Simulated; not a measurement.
# NiGa47O72 at 2 levels of theory: results, times and hardware

The system is a supercell of composition NiGa47O72 with a charge of +1 per cell. A run at the HSE06 level (120 atoms, 1×1×1 shifted k mesh) took 2.0 min, on one NVIDIA GB200 GPU and 8 threads of an Arm Neoverse V2. Every run below took under five minutes.

Cell: 120 atoms, edges of 12.277, 9.142 and 11.621 Å, angles of 90°, 103.7° and 90°, 10.56 Å³ per atom. Single points with forces, populations and analysis of states, computed with an electronic-structure code. Settings: a 1×1×1 shifted k mesh; spin-polarised; symmetry off. Each one ran with one NVIDIA GB200 GPU and 8 threads of an Arm Neoverse V2.

| Method | Basis | Gap (eV) | Largest force (eV/Å) | Net moment (μB) | Wall time |
| --- | --- | --- | --- | --- | --- |
| r²SCAN | PAW, 500 eV | 0.31 | 0.146 | 4.00 | 9.9 s |
| HSE06 | PAW, 420 eV | 0.90 | 0.464 | 4.00 | 2.0 min |

No ratio is drawn from the two times, since the runs differ in settings.

The HSE06 run was launched with `dft run in.yaml --threads 8 --pin off --max-ram 118750MiB --runs-dir r --events-out ev --progress --plain --backend cuda --devices 0, --max-vram 170GiB`.

Times are wall-clock times, each measured once on a host shared with other jobs, which makes it rough. Other jobs may have used the GPU too. The program was a development build of December 2026, and later builds may differ in speed. With spin, its times can include a search for a lower state. Gaps lie between the cell's highest filled and lowest empty level on the k mesh. Results belong to these settings; their convergence is not shown here.
